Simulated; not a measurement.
CH8AlNO3: results and run times by method

CH8AlNO3 has 14 atoms, and is taken here as neutral and with spin multiplicity 1. A run at the CCSD(T)/def2-TZVPP level (309 basis functions) finished in 5.5 min, on 8 threads of an Intel Xeon at 2.5 GHz.

Neighbour distances include: Al–O 1.72 Å, Al–N 2.00 Å, C–N 1.47 Å, O–H 0.95 Å. The geometry need not be a minimum. Single points, computed with an electronic-structure code. Each one ran with 8 threads of an Intel Xeon at 2.5 GHz.

Method     Basis                       Energy (hartree)  Correlation energy (hartree)  HOMO–LUMO gap (eV)  Wall time  Notes
BLYP-D4    def2-TZVPP (309 functions)  −566.08661        –                             –                   3.6 s
PBE-D4     def2-TZVPP (309 functions)  −565.64652        –                             –                   3.4 s
B97M-V     def2-TZVPP (309 functions)  −566.00630        –                             –                   9.5 s
r²SCAN-D4  def2-TZVPP (309 functions)  −565.95853        –                             –                   5.5 s
HF         STO-3G (42 functions)       −556.46439        –                             –                   0.40 s
B3LYP-D4   def2-TZVPP (309 functions)  −566.19342        –                             –                   5.5 s
PBE0-D4    def2-TZVPP (309 functions)  −565.68167        –                             8.07                6.0 s
ωB97M-V    def2-TZVPP (309 functions)  −566.01718        –                             –                   12 s
PBE-QIDH   def2-TZVPP (309 functions)  −565.55356        –                             –                   10 s       10 frozen orbitals
MP2        def2-QZVPP (595 functions)  −565.18908        −1.30767                      –                   43 s       10 frozen orbitals
RPA@PBE    def2-TZVPP (309 functions)  −565.69121        −1.89938                      –                   12 s       10 frozen orbitals
CCSD(T)    def2-TZVPP (309 functions)  −565.14432        −1.28681                      –                   5.5 min    10 frozen orbitals

With matching settings and hardware, PBE-QIDH/def2-TZVPP took about 2.9 times as long as PBE-D4/def2-TZVPP, RPA@PBE/def2-TZVPP about 3.4 times and CCSD(T)/def2-TZVPP about 96 times. No ratio to PBE-D4/def2-TZVPP is drawn for MP2/def2-QZVPP, since the runs differ in settings.

The CCSD(T)/def2-TZVPP run was launched with:
    dft run in.yaml --threads 8 --pin off --events-out ev --progress --plain --max-ram 19148MiB

Each time is the wall time of a single run on a shared host, where other jobs can slow it. The program was a development build of December 2026, and later builds may differ in speed. Unless noted, its times include a search for a lower state from other starts. Results belong to these settings; their convergence is not shown here.
